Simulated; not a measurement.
Timings for C4H3F: r²SCAN, MP2 and more

C4H3F (SMILES FC=C1[CH][CH+]1) has 8 atoms, and is taken here with a charge of +1 and with spin multiplicity 2. A run at the MP2/def2-TZVPP level (197 basis functions) needed 2.5 s, on 2 threads of an Intel Xeon 6975P-C (Granite Rapids). Every run below took under ten seconds.

Neighbour distances: C–F 1.29 Å, C–C 1.35 to 1.40 Å, C–H 1.09 Å. Single points, run with an electronic-structure code. Settings: unrestricted. Each run used 2 threads of an Intel Xeon 6975P-C (Granite Rapids).

Method   Basis                       Energy (hartree)  Correlation energy (hartree)  Wall time  Notes
PBE0     def2-TZVPD (215 functions)  −253.46551        –                             4.5 s      also forces
MP2      def2-TZVPP (197 functions)  −253.18052        −0.80049                      2.5 s      5 frozen orbitals
CCSD(T)  def2-SVP (85 functions)     −252.78184        −0.70201                      7.5 s      5 frozen orbitals

No ratio to PBE0/def2-TZVPD is drawn for MP2/def2-TZVPP or CCSD(T)/def2-SVP, since the runs differ in settings.

Another geometry was used too. Neighbour distances: C–F 1.30 Å, C–C 1.36 to 1.41 Å, C–H 1.07 to 1.09 Å. Single point, computed with an electronic-structure code. Settings: def2-SVP (85 functions); unrestricted; no search from other starts. r²SCAN-D4 took 1.1 s on 2 threads of an Intel Xeon 6975P-C (Granite Rapids). Result: energy −253.31807 hartree.

The MP2/def2-TZVPP run was launched with:
    dft run input.yaml --threads 2 --pin off --max-ram 4350MiB --events-out events.jsonl --progress --plain --runs-dir runs

Times are wall-clock times, each measured once on a host shared with other jobs, which makes it rough. The times of the program are those of a development build of December 2026. Unless noted, its times include a search for a lower state from other starts. The results hold for the settings shown, and need not be converged.
